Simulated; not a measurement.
How long does MP2 take for C6H2O6W?

C6H2O6W has 15 atoms, and is taken here as neutral and with spin multiplicity 3, which need not be its ground state. A run at the MP2/def2-SVP level (210 basis functions) took 14 s, on 4 threads of an Arm Neoverse V2, building on an earlier run. Every run below took under five minutes.

Neighbour distances include: W–C 2.02 to 2.19 Å, C–O 1.14 to 1.35 Å, C–C 1.69 Å, O–H 0.97 Å. Single points, computed with an electronic-structure code. Settings: unrestricted; no search from other starts; core potential; started from an earlier run. Each one ran with 4 threads of an Arm Neoverse V2.

Method     Basis                      Energy (hartree)  Correlation energy (hartree)  Wall time  Notes
PBE-D4     def2-TZVP (424 functions)  −747.94284        –                             14 s
B97M-V     def2-TZVP (424 functions)  −748.45914        –                             63 s
r²SCAN-D4  def2-TZVP (424 functions)  −748.30535        –                             32 s
BHLYP-D4   def2-TZVP (424 functions)  −748.07915        –                             34 s
PBE0-D4    def2-TZVP (424 functions)  −747.84124        –                             42 s
MP2        def2-SVP (210 functions)   −745.57732        −2.22005                      14 s       12 frozen orbitals

No ratio to PBE-D4/def2-TZVP is drawn for the higher levels, because of different settings or a start from an earlier run.

The MP2/def2-SVP run was launched with:
    dft run in.yaml --threads 4 --pin off --events-out ev --progress --plain --max-ram 6963MiB

Each time is the wall time of a single run on a shared host, where other jobs can slow it. The times of the program are those of a development build of December 2026. The results hold for the settings shown, and need not be converged.
